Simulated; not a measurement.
# Timings for C2H9GeNSi: r²SCAN, CCSD(T) and more

C2H9GeNSi (SMILES C=C[SiH](N)[GeH3]) has 14 atoms, and is taken here as neutral and with spin multiplicity 1. A run at the CCSD(T)/def2-SVP level (137 basis functions) took 71 s, on 2 threads of an AMD EPYC (Zen 3).

Neighbour distances include: Ge–Si 2.41 Å, Si–N 1.76 Å, Si–C 1.88 Å, C–C 1.35 Å. Single points, computed with an electronic-structure code. Each one ran with 2 threads of an AMD EPYC (Zen 3).

| Method | Basis | Energy (hartree) | Correlation energy (hartree) | Wall time | Notes |
| --- | --- | --- | --- | --- | --- |
| MP2 | def2-TZVPP (309 functions) | −2500.72404 | −0.92894 | 35 s | 17 frozen orbitals |
| CCSD(T) | def2-SVP (137 functions) | −2500.12859 | −0.85787 | 71 s | 17 frozen orbitals |

No ratio is drawn from the two times, since the runs differ in settings.

Another geometry was used too. Neighbour distances include: Ge–Si 2.33 Å, Si–N 1.72 Å, Si–C 1.88 Å, C–C 1.32 Å. Single point, run with an electronic-structure code. Settings: def2-SVP (137 functions); no search from other starts. r²SCAN-D4 took 6.6 s on 2 threads of an AMD EPYC (Zen 3). Result: energy −2502.30027 hartree, HOMO–LUMO gap 5.11 eV.

The CCSD(T)/def2-SVP run was launched with `dft run input.yaml --threads 2 --pin off --max-ram 5220MiB --events-out events.jsonl --progress --plain --runs-dir runs`.

Times are wall-clock times, each measured once on a shared host, where other jobs can slow it. The times of the program are those of a development build of December 2026. Unless noted, its times include a search for a lower state from other starts. Results belong to these settings; their convergence is not shown here.
